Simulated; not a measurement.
What PBE and r²SCAN cost for BN

The system is a periodic cell of composition BN. A run at the r²SCAN level (2 atoms, 10×10×6 k mesh) needed 6.7 s, on 1 thread of an Intel Xeon Platinum 8488C (Sapphire Rapids), building on an earlier run. Every run below took under ten seconds.

Cell: 2 atoms, edges of 2.512, 2.512 and 4.415 Å, angles of 106.3°, 106.3° and 60°, 11.42 Å³ per atom. Single points, run with an electronic-structure code. Settings: a 10×10×6 k mesh; no spin polarisation; started from an earlier run. Each run used 1 thread of an Intel Xeon Platinum 8488C (Sapphire Rapids).

Method  Basis        Gap (eV)  Wall time  Notes
PBE     PAW, 420 eV  4.52      5.5 s      also bands on a path
r²SCAN  PAW, 500 eV  4.76      6.7 s      also analysis of states

No ratio is drawn from the two times, since the runs differ in settings.

The r²SCAN run was launched with:
    dft run input.yaml --threads 1 --pin off --max-ram 2048MiB --backend cpu --events-out ev --progress --plain --runs-dir out

Each time is the wall time of a single run on a host shared with other jobs, which makes it rough. The program was a development build of December 2026, and later builds may differ in speed. Gaps are read on the k mesh, which can miss the band edges. Results belong to these settings; their convergence is not shown here.
